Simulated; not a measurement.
# Timings for Si7H3: PBE, CCSD(T) and more

Si7H3 has 10 atoms, and is taken here as neutral and with spin multiplicity 2. A run at the CCSD(T)/def2-SVP level (141 basis functions) took 45 s, on 4 threads of an Arm Neoverse V1, building on an earlier run.

Neighbour distances: Si–Si 2.32 to 2.71 Å, Si–H 1.54 to 1.75 Å. Single points, computed with an electronic-structure code. Settings: unrestricted; no search from other starts. Each run used 4 threads of an Arm Neoverse V1.

| Method | Basis | Energy (hartree) | Correlation energy (hartree) | Wall time | Notes |
| --- | --- | --- | --- | --- | --- |
| PBE-D4 | def2-TZVP (277 functions) | −2027.23411 | – | 10 s | started from an earlier run |
| revPBE-D4 | def2-TZVP (277 functions) | −2027.87281 | – | 10 s | started from an earlier run |
| r²SCAN-D4 | def2-TZVP (277 functions) | −2028.03708 | – | 27 s | started from an earlier run |
| HF | 6-31G (97 functions) | −2023.70339 | – | 2.5 s |  |
| B3LYP-D4 | 6-31G (97 functions) | −2027.98714 | – | 4.3 s |  |
| PBE0-D4 | def2-TZVP (277 functions) | −2027.38944 | – | 31 s | started from an earlier run |
| MP2 | def2-TZVP (277 functions) | −2024.93643 | −0.82720 | 22 s | 35 frozen orbitals; started from an earlier run |
| RPA@PBE | def2-TZVP (277 functions) | −2025.41349 | −1.40203 | 18 s | 35 frozen orbitals; started from an earlier run |
| CCSD(T) | def2-SVP (141 functions) | −2024.18568 | −0.78375 | 45 s | 35 frozen orbitals; started from an earlier run |

With matching settings and hardware, B3LYP-D4/6-31G took about 1.7 times as long as HF/6-31G. No ratio to HF/6-31G is drawn for the other higher levels, since the runs differ in settings. ⟨S²⟩ of the unrestricted determinant reaches 0.93, against 0.75 for a pure spin state.

The CCSD(T)/def2-SVP run was launched with `dft run in.yaml --threads 4 --pin off --events-out ev --progress --plain --max-ram 4787MiB`.

Times are wall-clock times, each measured once on a host shared with other jobs, which makes it rough. The times of the program are those of a development build of December 2026. The results hold for the settings shown, and need not be converged.
